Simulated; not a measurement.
# AlB: results and run times by method

AlB has 2 atoms, and is taken here with a charge of +1 and with spin multiplicity 4, which need not be its ground state. A run at the CCSD(T)/def2-QZVPP level (127 basis functions) finished in 22 s, on 4 threads of an Arm Neoverse V1. Every run below took under a minute.

Neighbour distances: Al–B 2.02 Å. Single points, computed with an electronic-structure code.

| Method | Basis | Energy (hartree) | Correlation energy (hartree) | Wall time | Hardware | Notes |
| --- | --- | --- | --- | --- | --- | --- |
| LDA | cc-pVDZ (32 functions) | −265.40620 | – | 1.4 s | 1 thread, Intel Xeon Platinum 8488C (Sapphire Rapids) | unrestricted |
| PBE | cc-pVDZ (32 functions) | −266.58138 | – | 2.7 s | 1 thread, Intel Xeon Platinum 8488C (Sapphire Rapids) | unrestricted |
| r²SCAN | cc-pVDZ (32 functions) | −266.72216 | – | 7.0 s | 1 thread, Intel Xeon Platinum 8488C (Sapphire Rapids) | unrestricted |
| HF | cc-pVDZ (32 functions) | −266.17425 | – | 0.57 s | 1 thread, Intel Xeon Platinum 8488C (Sapphire Rapids) | unrestricted |
| B3LYP | cc-pVDZ (32 functions) | −266.78053 | – | 2.3 s | 1 thread, Intel Xeon Platinum 8488C (Sapphire Rapids) | unrestricted |
| PBE0 | cc-pVDZ (32 functions) | −266.61241 | – | 1.9 s | 1 thread, Intel Xeon Platinum 8488C (Sapphire Rapids) | unrestricted |
| ωB97M-V | cc-pVDZ (32 functions) | −266.73188 | – | 9.0 s | 1 thread, Intel Xeon Platinum 8488C (Sapphire Rapids) | unrestricted |
| B2PLYP | cc-pVDZ (32 functions) | −266.61639 | – | 2.7 s | 1 thread, Intel Xeon Platinum 8488C (Sapphire Rapids) | 6 frozen orbitals; unrestricted |
| MP2 | STO-3G (14 functions) | −263.04306 | −0.02383 | 0.30 s | 1 thread, Intel Xeon Platinum 8488C (Sapphire Rapids) | 6 frozen orbitals; restricted open-shell; also forces |
| RPA@PBE | cc-pVDZ (32 functions) | −266.30823 | −0.15506 | 5.5 s | 1 thread, Intel Xeon Platinum 8488C (Sapphire Rapids) | 6 frozen orbitals; unrestricted |
| CCSD(T) | cc-pVDZ (32 functions) | −266.24489 | −0.07064 | 2.0 s | 1 thread, Intel Xeon Platinum 8488C (Sapphire Rapids) | 6 frozen orbitals; unrestricted |
| CCSD(T) | def2-QZVPP (127 functions) | −266.27541 | −0.08655 | 22 s | 4 threads, Arm Neoverse V1 | 6 frozen orbitals; unrestricted |
| CCSDT(Q) | cc-pVDZ (32 functions) | −266.24601 | −0.07176 | 4.7 s | 1 thread, Intel Xeon Platinum 8488C (Sapphire Rapids) | 6 frozen orbitals; unrestricted |
| full CI | cc-pVDZ (32 functions) | −266.24601 | – | 8.5 s | 1 thread, Intel Xeon Platinum 8488C (Sapphire Rapids) | 6 frozen orbitals; restricted open-shell |
| full CI | cc-pVDZ (32 functions) | −266.24601 | – | 2.5 s | 1 × NVIDIA H100 + 1 thread, AMD EPYC 7R13 (Zen 3) | 6 frozen orbitals; restricted open-shell |

No ratio to PBE/cc-pVDZ is drawn for the higher levels, because of different hardware or settings or searches for a lower state. CCSDT(Q)/cc-pVDZ lies 1.12 millihartree below CCSD(T)/cc-pVDZ.

The CCSD(T)/def2-QZVPP run was launched with `dft run in.yaml --threads 4 --pin off --events-out ev --progress --plain --max-ram 9574MiB`.

Times are wall-clock times, each measured once on a shared host, where other jobs can slow it. Other jobs may have used the GPU too. The program was a development build of December 2026, and later builds may differ in speed. Unless noted, its times include a search for a lower state from other starts. Results belong to these settings; their convergence is not shown here.
